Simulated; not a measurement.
What PBE and CCSD(T) cost for Si7H3

Si7H3 has 10 atoms, and is taken here with a charge of +1 and with spin multiplicity 1. A run at the CCSD(T)/def2-SVP level (141 basis functions) took 17 s, on 4 threads of an Arm Neoverse V1, building on an earlier run. Every run below took under a minute.

Neighbour distances: Si–Si 2.32 to 2.71 Å, Si–H 1.54 to 1.75 Å. Single points, run with an electronic-structure code. Settings: no search from other starts. Hardware for each run: 4 threads of an Arm Neoverse V1.

Method        Basis                      Energy (hartree)  Correlation energy (hartree)  HOMO–LUMO gap (eV)  Wall time  Notes
PBE-D4        def2-TZVP (277 functions)  −2026.97999       –                             1.05                5.5 s      started from an earlier run
CAM-B3LYP-D4  def2-TZVP (277 functions)  −2027.92864       –                             4.08                12 s       started from an earlier run
PBE0-D4       def2-TZVP (277 functions)  −2027.12915       –                             2.30                9.5 s
CCSD(T)       def2-SVP (141 functions)   −2023.93628       −0.78925                      –                   17 s       35 frozen orbitals; started from an earlier run

No ratio to PBE-D4/def2-TZVP is drawn for CAM-B3LYP-D4/def2-TZVP, PBE0-D4/def2-TZVP or CCSD(T)/def2-SVP, because of different settings or a start from an earlier run.

The CCSD(T)/def2-SVP run was launched with:
    dft run in.yaml --threads 4 --pin off --events-out ev --progress --plain --max-ram 4787MiB

Times are wall-clock times, each measured once on a shared host, where other jobs can slow it. The times of the program are those of a development build of December 2026. Results belong to these settings; their convergence is not shown here.
